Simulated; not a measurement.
# The cost of calculations on CCuFSn

CCuFSn (SMILES F[C]([Cu])=[Sn]) has 4 atoms, and is taken here as neutral and with spin multiplicity 3, which need not be its ground state. A run at the r²SCAN-D4/def2-SVP level (85 basis functions) finished in 3.6 s, on 1 thread of an Intel Xeon 6975P-C (Granite Rapids).

Neighbour distances: Sn–C 2.21 Å, Cu–C 1.92 Å, C–F 1.39 Å. Single points, run with an electronic-structure code. Settings: unrestricted. Hardware for each run: 1 thread of an Intel Xeon 6975P-C (Granite Rapids).

| Method | Basis | Energy (hartree) | Wall time | Notes |
| --- | --- | --- | --- | --- |
| r²SCAN-D4 | def2-SVP (85 functions) | −1992.31247 | 3.6 s | no search from other starts; core potential |
| HF | STO-3G (55 functions) | −7719.13574 | 59 s |  |

No cost ratio is given, since the runs differ in settings. ⟨S²⟩ of the unrestricted determinant reaches 3.16, against 2.00 for a pure spin state.

The r²SCAN-D4/def2-SVP run was launched with `dft run input.yaml --threads 1 --pin off --max-ram 2610MiB --events-out events.jsonl --progress --plain --runs-dir runs`.

Each time is the wall time of a single run on a shared host, where other jobs can slow it. The program was a development build of December 2026, and later builds may differ in speed. Unless noted, its times include a search for a lower state from other starts. The results hold for the settings shown, and need not be converged.
